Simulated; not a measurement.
# What HF and r²SCAN cost for AlBSiH5F

AlBSiH5F has 9 atoms, and is taken here as neutral and with spin multiplicity 1. A run at the r²SCAN-D4/def2-SVP level (89 basis functions) finished in 1.3 s, on 1 thread of an Intel Xeon 6975P-C (Granite Rapids). Every run below took under ten seconds.

Neighbour distances: Al–B 2.08 Å, B–F 1.31 Å, Si–H 1.46 to 1.50 Å, Al–H 1.64 Å. No bond of normal length joins AlBHF and SiH4, which come within 2.47 Å. Single points, computed with an electronic-structure code. Each one ran with 1 thread of an Intel Xeon 6975P-C (Granite Rapids).

| Method | Basis | Energy (hartree) | HOMO–LUMO gap (eV) | Wall time | Notes |
| --- | --- | --- | --- | --- | --- |
| r²SCAN-D4 | def2-SVP (89 functions) | −659.08855 | 0.40 | 1.3 s | no search from other starts |
| HF | STO-3G (33 functions) | −649.73382 | – | 0.14 s |  |

No cost ratio is given, since the runs differ in settings.

The r²SCAN-D4/def2-SVP run was launched with `dft run input.yaml --threads 1 --pin off --max-ram 2610MiB --events-out events.jsonl --progress --plain --runs-dir runs`.

Times are wall-clock times, each measured once on a host shared with other jobs, which makes it rough. The times of the program are those of a development build of December 2026. Unless noted, its times include a search for a lower state from other starts. The results hold for the settings shown, and need not be converged.
